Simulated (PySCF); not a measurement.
# Timings for Si2SeF6: ωB97X-D and PBE0

Si2SeF6 has 9 atoms, and is taken here as neutral and with spin multiplicity 1. An NMR calculation at the PBE0/pcSseg-1 level (191 basis functions) finished in 1.7 min in PySCF, on 1 thread of an Intel Xeon at 2.5 GHz. Every run below took under five minutes.

Neighbour distances: Si–Se 2.24 Å, Si–F 1.59 to 1.60 Å. NMR calculations, run with PySCF 2.14.0 (with in-house routines). Settings: pcSseg-1 (191 functions); density fitting. Each run used 1 thread of an Intel Xeon at 2.5 GHz.

| Method | HOMO–LUMO gap (eV) | Wall time | Notes |
| --- | --- | --- | --- |
| PBE0 | 8.07 | 1.7 min | also field gradients and fields on a grid |
| ωB97X-D | 11.70 | 93 s |  |

No ratio is drawn from the two times, since the runs differ in settings.

Each time is the wall time of a single run on a host shared with other jobs, which makes it rough. The results hold for the settings shown, and need not be converged.
